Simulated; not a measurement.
# The cost of calculations on SnPH2O

SnPH2O (SMILES P=[O+][SnH]) has 5 atoms, and is taken here with a charge of +1 and with spin multiplicity 1. A run at the r²SCAN-D4/def2-SVP level (68 basis functions) finished in 5.2 s, on 1 thread of an Intel Xeon at 2.5 GHz (Skylake/Cascade Lake). Every run below took under ten seconds.

Neighbour distances: Sn–O 2.30 Å, P–O 1.51 Å, Sn–H 1.94 Å, P–H 1.45 Å. Single points, run with an electronic-structure code. Each one ran with 1 thread of an Intel Xeon at 2.5 GHz (Skylake/Cascade Lake).
- r²SCAN-D4 (def2-SVP, 68 functions; no search from other starts; core potential): 5.2 s; energy −631.62062 hartree, HOMO–LUMO gap 1.83 eV
- HF (STO-3G, 43 functions): 2.5 s; energy −6374.97811 hartree

No cost ratio is given, since the runs differ in settings. A busy host probably lengthened the run of HF/STO-3G.

The r²SCAN-D4/def2-SVP run was launched with `dft run input.yaml --threads 1 --pin off --max-ram 2610MiB --events-out events.jsonl --progress --plain --runs-dir runs`.

Each time is the wall time of a single run on a shared host, where other jobs can slow it. The program was a development build of December 2026, and later builds may differ in speed. Unless noted, its times include a search for a lower state from other starts. The results hold for the settings shown, and need not be converged.
